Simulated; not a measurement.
The cost of calculations on Cd3Pb2

The system is a crystal of composition Cd3Pb2. A run at the r²SCAN level (10 atoms, 12×12×2 k mesh) finished in 43 s, on 1 thread of an AMD EPYC 9R45 (Zen 5). Every run below took under a minute.

Cell: 10 atoms, space group P6_3/mmc, edges of 3.467, 3.467 and 27.032 Å, angles of 90°, 90° and 120°, 28.14 Å³ per atom. Single points with forces and stress, computed with an electronic-structure code. Settings: no spin polarisation. Hardware for each run: 1 thread of an AMD EPYC 9R45 (Zen 5).

Method  Basis        k mesh   Gap (eV)  Pressure (GPa)  Largest force (eV/Å)  Wall time
PBE     PAW, 420 eV  6×6×1    none      0.4             0.087                 4.3 s
r²SCAN  PAW, 500 eV  12×12×2  none      −1.5            0.007                 43 s

No cost ratio is given, since the runs differ in settings.

The r²SCAN run was launched with:
    dft run input.yaml --threads 1 --pin off --max-ram 2560MiB --backend cpu --events-out ev --progress --plain --runs-dir out

Each time is the wall time of a single run on a shared host, where other jobs can slow it. The times of the program are those of a development build of December 2026. The results hold for the settings shown, and need not be converged.
